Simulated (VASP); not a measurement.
# FeNi2S4: results and run times by method

The system is a crystal of composition FeNi2S4. A run at the r²SCAN level (14 atoms, 5×5×5 k mesh) took 38 min in VASP, with 1 MPI rank on an AMD EPYC (Zen 5).

Cell: 14 atoms, space group Fd-3m, edges of 6.693 Å, angles of 60°, 15.14 Å³ per atom. Single points with forces, stress and populations, run with VASP 6.6.1. Settings: a 5×5×5 k mesh; spin-polarised.

| Method | Basis | Gap (eV) | Pressure (GPa) | Largest force (eV/Å) | Net moment (μB) | Wall time | Hardware | Notes |
| --- | --- | --- | --- | --- | --- | --- | --- | --- |
| PBE+U | PAW (Fe, Ni, S), 600 eV | none | 11.4 | 0.063 | 2.91 | 19 min | 1 MPI rank, AMD EPYC (Zen 4) | U = 4 eV on Fe, 6.4 eV on Ni |
| r²SCAN | PAW (Fe, Ni, S), 660 eV | none | 5.0 | 0.128 | 3.37 | 38 min | 1 MPI rank, AMD EPYC (Zen 5) |  |

No ratio is drawn from the two times, since the runs differ in hardware and settings. The time of r²SCAN includes a first step with PBE, which took 10 min.

Each step of the r²SCAN run was launched with `mpirun -np 1 vasp_std > vasp.out`.

Each time is the wall time of a single run on a host shared with other jobs, which makes it rough. Results belong to these settings; their convergence is not shown here.
